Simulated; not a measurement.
# The cost of calculations on C2H9AlSSi

C2H9AlSSi has 14 atoms, and is taken here as neutral and with spin multiplicity 1. A run at the CCSD(T)/def2-TZVPP level (314 basis functions) took 6.9 min, on 4 threads of an Intel Xeon at 2.6 GHz. Every run below took under ten minutes.

Neighbour distances include: Al–S 2.43 Å, C–S 1.80 to 1.85 Å, Si–C 1.89 Å, Al–C 1.96 Å. Single points, run with an electronic-structure code. Each one ran with 4 threads of an Intel Xeon at 2.6 GHz.

| Method | Basis | Energy (hartree) | Correlation energy (hartree) | HOMO–LUMO gap (eV) | Dipole (D) | Wall time | Notes |
| --- | --- | --- | --- | --- | --- | --- | --- |
| PBE-D4 | def2-TZVPP (314 functions) | −1011.21395 | – | 4.65 | 2.43 | 3.4 s | also forces |
| r²SCAN-D4 | def2-TZVPP (314 functions) | −1011.65520 | – | 5.18 | 2.47 | 5.5 s | also forces |
| PBE0-D4 | def2-TZVPP (314 functions) | −1011.31648 | – | 6.58 | – | 4.1 s |  |
| ωB97M-V | def2-TZVPP (314 functions) | −1011.66580 | – | 10.27 | 2.33 | 14 s | also forces |
| ωB97X-V | def2-TZVPP (314 functions) | −1011.61934 | – | 10.73 | – | 10 s |  |
| B2PLYP | def2-TZVPP (314 functions) | −1011.33520 | – | – | – | 8.0 s | 17 frozen orbitals |
| MP2 | def2-QZVPP (594 functions) | −1010.22808 | −0.79825 | – | – | 32 s | 17 frozen orbitals |
| CCSD(T) | def2-TZVPP (314 functions) | −1010.24746 | −0.84889 | – | – | 6.9 min | 17 frozen orbitals |

On like hardware and at like settings, r²SCAN-D4/def2-TZVPP took about 1.6 times as long as PBE-D4/def2-TZVPP, and ωB97M-V/def2-TZVPP about 4.1 times. No ratio to PBE-D4/def2-TZVPP is drawn for the other higher levels, since the runs differ in settings.

The CCSD(T)/def2-TZVPP run was launched with `dft run in.yaml --threads 4 --pin off --events-out ev --progress --plain --max-ram 10444MiB`.

Times are wall-clock times, each measured once on a host shared with other jobs, which makes it rough. The program was a development build of December 2026, and later builds may differ in speed. Unless noted, its times include a search for a lower state from other starts. The results hold for the settings shown, and need not be converged.
